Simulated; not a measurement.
# Timings for CHBNaO: PBE, CCSD(T) and more

CHBNaO has 5 atoms, and is taken here with a charge of −1 and with spin multiplicity 1. A run at the CCSD(T)/def2-TZVPPD level (166 basis functions) took 50 s, on 2 threads of an Intel Xeon Platinum 8488C (Sapphire Rapids). Every run below took under a minute.

Neighbour distances include: Na–C 2.27 Å, Na–B 2.93 Å, B–O 1.25 Å, B–C 1.46 Å. Single points, computed with an electronic-structure code. Settings: def2-TZVPPD (166 functions). Each run used 2 threads of an Intel Xeon Platinum 8488C (Sapphire Rapids).

| Method | Energy (hartree) | Correlation energy (hartree) | HOMO–LUMO gap (eV) | Wall time | Notes |
| --- | --- | --- | --- | --- | --- |
| PBE-D4 | −300.87279 | – | – | 2.9 s |  |
| r²SCAN-D4 | −301.03933 | – | – | 4.2 s |  |
| B3LYP-D4 | −301.17600 | – | – | 3.3 s |  |
| PBE0-D4 | −300.87710 | – | 1.37 | 2.6 s |  |
| ωB97M-V | −301.07850 | – | – | 9.5 s |  |
| CCSD(T) | −300.61288 | −0.73958 | – | 50 s | 4 frozen orbitals |

With matching settings and hardware, r²SCAN-D4 took about 1.5 times as long as PBE-D4, ωB97M-V about 3.3 times and CCSD(T) about 17 times. The highest filled level lies above zero in at least one run, where the extra charge is then held only by the finite basis.

The CCSD(T) run was launched with `dft run in.yaml --threads 2 --pin off --events-out ev --progress --plain --max-ram 4352MiB`.

Each time is the wall time of a single run on a host shared with other jobs, which makes it rough. The program was a development build of December 2026, and later builds may differ in speed. Unless noted, its times include a search for a lower state from other starts. Results belong to these settings; their convergence is not shown here.
